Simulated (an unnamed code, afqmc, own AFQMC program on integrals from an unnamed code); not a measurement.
# AlH4: results and run times by method

AlH4 has 5 atoms, and is taken here as neutral and with spin multiplicity 2.

Neighbour distances: Al–H 1.60 Å, H–H 0.77 Å. No bond of normal length joins AlH2 and H2, which come within 2.10 Å. The geometry need not be a minimum. Single points, run with the unnamed code.

| Method | Basis | Energy (hartree) | Correlation energy (hartree) | Wall time | Hardware | Notes |
| --- | --- | --- | --- | --- | --- | --- |
| PBE | 6-31G (21 functions) | −244.54608 | – | 0.57 s | 1 thread, Arm Neoverse V1 | unrestricted |
| revPBE | 6-31G (21 functions) | −244.64770 | – | 0.57 s | 1 thread, Arm Neoverse V1 | unrestricted |
| r²SCAN | 6-31G (21 functions) | −244.66406 | – | 1.7 s | 1 thread, Arm Neoverse V1 | unrestricted |
| HF | 6-31G (21 functions) | −244.10714 | – | 0.67 s | 1 thread, Arm Neoverse V1 | unrestricted |
| B3LYP | 6-31G (21 functions) | −244.72555 | – | 0.75 s | 1 thread, Arm Neoverse V1 | unrestricted |
| HSE06 | 6-31G (21 functions) | −244.56580 | – | 0.99 s | 1 thread, Arm Neoverse V1 | unrestricted |
| PBE0 | 6-31G (21 functions) | −244.57275 | – | 0.72 s | 1 thread, Arm Neoverse V1 | unrestricted |
| B2PLYP | 6-31G (21 functions) | −244.54687 | – | 0.72 s | 1 thread, Arm Neoverse V1 | 5 frozen orbitals; unrestricted |
| MP2 | 6-31G (21 functions) | −244.15626 | −0.04912 | 0.12 s | 1 thread, Arm Neoverse V1 | 5 frozen orbitals; unrestricted |
| RPA@PBE | 6-31G (21 functions) | −244.22445 | −0.12752 | 0.69 s | 1 thread, Arm Neoverse V1 | 5 frozen orbitals; unrestricted |
| SC-NEVPT2(3,3) | 6-31G (21 functions) | −244.16064 | – | 0.24 s | 1 thread, Arm Neoverse V1 | frozen core; restricted open-shell |
| CCSD(T) | 6-31G (21 functions) | −244.17828 | −0.07114 | 0.27 s | 1 thread, Arm Neoverse V1 | 5 frozen orbitals; unrestricted |
| CCSD(T) | def2-QZVPP (190 functions) | −244.30966 | −0.13827 | 7.0 s | 1 × NVIDIA H100 + 1 thread, AMD EPYC 7R13 (Zen 3) | 5 frozen orbitals; unrestricted |
| CCSDT | 6-31G (21 functions) | −244.17860 | −0.07146 | 0.69 s | 1 thread, Arm Neoverse V2 | 5 frozen orbitals; unrestricted |
| CCSDT(Q) | 6-31G (21 functions) | −244.17861 | −0.07147 | 0.81 s | 1 thread, Arm Neoverse V1 | 5 frozen orbitals; unrestricted |
| CCSDTQ | 6-31G (21 functions) | −244.17862 | −0.07148 | 7.5 s | 1 thread, Arm Neoverse V1 | 5 frozen orbitals; unrestricted |
| full CI | 6-31G (21 functions) | −244.17861 | – | 4.9 s | 1 thread, Arm Neoverse V1 | 5 frozen orbitals; restricted open-shell |

No ratio to PBE/6-31G is drawn for the higher levels, because of different hardware or settings or searches for a lower state. CCSDTQ/6-31G lies 0.34 millihartree below CCSD(T)/6-31G.

The geometry is the same as above. Single points, computed with afqmc (an in-house AFQMC program). Settings: unrestricted; 7 correlated electrons; integrals made beforehand.

| Method | Basis | Energy (hartree) | Hardware | Notes |
| --- | --- | --- | --- | --- |
| AFQMC/HF | cc-pVDZ (38 functions) | −244.26530 | 1 thread, Intel Xeon 6975P-C (Granite Rapids) | phaseless, with the HF trial state; statistical error 0.96 millihartree |
| AFQMC/HF | cc-pVTZ (90 functions) | −244.30093 | 1 × NVIDIA H100 + 2 threads, AMD EPYC 7R13 (Zen 3) | phaseless, with the HF trial state; statistical error 0.72 millihartree |

The AFQMC/HF/cc-pVTZ run was launched with `afqmc ham --method phaseless --trial hf --walkers 800 --populations 10 --least-time 40 --time-step 0.005 --steps-per-block 20 --equilibration-blocks 112 --max-blocks 4000 --target-error 0.0008 --factor-cut 1e-05 --start spin_pure --seed 91 --taylor-order 6`.

Times are wall-clock times, each measured once on a host shared with other jobs, which makes it rough. Other jobs may have used the GPU too. The unnamed code was a development build of December 2026, and later builds may differ in speed. Unless noted, its times include a search for a lower state from other starts. The results hold for the settings shown, and need not be converged.
